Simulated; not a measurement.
# Rb3TlF6: results and run times by method

The system is a crystal of composition Rb3TlF6. A run at the r²SCAN level (10 atoms, 6×6×6 k mesh) needed 33 s, on 2 threads of an Arm Neoverse V1. Every run below took under five minutes.

Cell: 10 atoms, space group I4/mmm, edges of 6.852 Å, angles of 120.4°, 120.4° and 89.4°, 22.63 Å³ per atom. Single points with forces, stress and bands on a path, run with an electronic-structure code. Settings: a 6×6×6 k mesh; no spin polarisation. Each run used 2 threads of an Arm Neoverse V1.

| Method | Basis | Gap (eV) | Pressure (GPa) | Largest force (eV/Å) | Wall time |
| --- | --- | --- | --- | --- | --- |
| PBE | PAW, 420 eV | 3.18 | 2.0 | 0.276 | 14 s |
| r²SCAN | PAW, 500 eV | 3.73 | 0.0 | 0.001 | 33 s |

No cost ratio is given, since the runs differ in settings.

Starting cell: 10 atoms, space group I4/mmm, edges of 6.849 Å, angles of 119.7°, 119.7° and 90.6°, 22.83 Å³ per atom. Relaxation of cell and atoms, computed with an electronic-structure code. Further output: fields on a grid. Settings: plane waves to 500 eV with PAW; a 6×6×6 k mesh; no spin polarisation. r²SCAN+rVV10 took 86 s on 4 threads of an Arm Neoverse V1. Result: relaxed volume 21.99 Å³/atom, gap 3.61 eV.

The r²SCAN run was launched with `dft run input.yaml --threads 2 --pin off --max-ram 3686MiB --backend cpu --events-out ev --progress --plain --runs-dir out`.

Each time is the wall time of a single run on a shared host, where other jobs can slow it. The program was a development build of December 2026, and later builds may differ in speed. Gaps are read on the k mesh, which can miss the band edges. The results hold for the settings shown, and need not be converged.
